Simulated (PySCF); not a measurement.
# How long does PBE0 take for C5H9NO?

C5H9NO (SMILES [H]N=COCC(=C)C) has 16 atoms, and is taken here as neutral and with spin multiplicity 1. An NMR calculation at the PBE0/pcSseg-1 level (164 basis functions) needed 19 s in PySCF, on 1 thread of an Intel Xeon Platinum 8581C (Emerald Rapids). Every run below took under a minute.

Neighbour distances include: C–O 1.33 to 1.42 Å, C–N 1.26 Å, C–C 1.34 to 1.50 Å, N–H 1.02 Å. TDDFT calculation with polarisability, computed with PySCF 2.14.0 (with in-house routines). Settings: def2-SVPD (215 functions); density fitting; continuum solvent, chloroform. CAM-B3LYP (6 singlets) took 38 s on 1 thread of an Intel Xeon Platinum 8581C (Emerald Rapids). Result: lowest singlet excitation 6.53 eV, HOMO–LUMO gap 9.97 eV.

The geometry is the same as above. NMR calculation, computed with PySCF 2.14.0 (with in-house routines). Settings: pcSseg-1 (164 functions); density fitting; continuum solvent, dimethylsulfoxide. PBE0 took 19 s on 1 thread of an Intel Xeon Platinum 8581C (Emerald Rapids). Result: mean C shielding 77.6 ppm, mean H shielding 26.65 ppm, HOMO–LUMO gap 7.58 eV.

Each time is the wall time of a single run on a shared host, where other jobs can slow it. Results belong to these settings; their convergence is not shown here.
